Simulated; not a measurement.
# How long does r²SCAN take for ScWSe2O2?

The system is a crystal of composition ScWSe2O2. A run at the r²SCAN level (6 atoms, 8×8×8 k mesh) took 20 s, on 1 thread of an AMD EPYC 9R14 (Zen 4). Every run below took under a minute.

Starting cell: 6 atoms, space group I4/mmm, edges of 6.533 Å, angles of 137.5°, 137.5° and 61.7°, 20.98 Å³ per atom. Relaxation of cell and atoms, computed with an electronic-structure code. Settings: plane waves to 420 eV with PAW; a 4×4×4 k mesh; no spin polarisation. PBE took 41 s on 1 thread of an AMD EPYC 9R14 (Zen 4). Result: relaxed volume 18.35 Å³/atom, no gap.

Another cell: 6 atoms, space group I4/mmm, edges of 5.409 Å, angles of 121.1°, 121.1° and 88.2°, 18.34 Å³ per atom. Single point with forces and stress, computed with an electronic-structure code. Settings: plane waves to 500 eV with PAW; an 8×8×8 k mesh; no spin polarisation. r²SCAN took 20 s on 1 thread of an AMD EPYC 9R14 (Zen 4). Result: no gap, pressure −2.6 GPa, largest force 0.399 eV/Å.

The r²SCAN run was launched with `dft run input.yaml --threads 1 --pin off --max-ram 2560MiB --backend cpu --events-out ev --progress --plain --runs-dir out`.

Each time is the wall time of a single run on a shared host, where other jobs can slow it. The times of the program are those of a development build of December 2026. The 4×4×4 mesh is coarse, and a denser one would cost more. The results hold for the settings shown, and need not be converged.
